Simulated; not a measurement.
# Ge4N6H10: results and run times by method

Ge4N6H10 has 20 atoms, and is taken here as neutral and with spin multiplicity 1. A run at the MP2/def2-SVP level (262 basis functions) took 21 s, on 4 threads of an Arm Neoverse V1, building on an earlier run. Every run below took under a minute.

Neighbour distances: Ge–N 1.86 to 1.88 Å, Ge–H 1.55 Å, N–H 1.03 Å. Single points, computed with an electronic-structure code. Settings: no search from other starts. Each run used 4 threads of an Arm Neoverse V1.

| Method | Basis | Energy (hartree) | Correlation energy (hartree) | HOMO–LUMO gap (eV) | Dipole (D) | Wall time | Notes |
| --- | --- | --- | --- | --- | --- | --- | --- |
| PBE-D4 | def2-SVP (262 functions) | −8639.79663 | – | 5.18 | – | 12 s | started from an earlier run |
| r²SCAN-D4 | def2-TZVP (438 functions) | −8642.67217 | – | 5.73 | 1.12 | 44 s | started from an earlier run; also forces |
| HF | 6-31G (182 functions) | −8632.65529 | – | 13.75 | – | 7.5 s |  |
| B3LYP-D4 | 6-31G (182 functions) | −8641.43673 | – | 6.55 | – | 12 s |  |
| PBE0-D4 | def2-SVP (262 functions) | −8640.03152 | – | 7.54 | – | 19 s | started from an earlier run |
| MP2 | def2-SVP (262 functions) | −8634.75474 | −1.91189 | – | – | 21 s | 42 frozen orbitals; started from an earlier run |

With matching settings and hardware, B3LYP-D4/6-31G took about 1.5 times as long as HF/6-31G. No ratio to HF/6-31G is drawn for PBE0-D4/def2-SVP or MP2/def2-SVP, since the runs differ in settings.

The MP2/def2-SVP run was launched with `dft run in.yaml --threads 4 --pin off --events-out ev --progress --plain --max-ram 6963MiB`.

Each time is the wall time of a single run on a shared host, where other jobs can slow it. The program was a development build of December 2026, and later builds may differ in speed. Results belong to these settings; their convergence is not shown here.
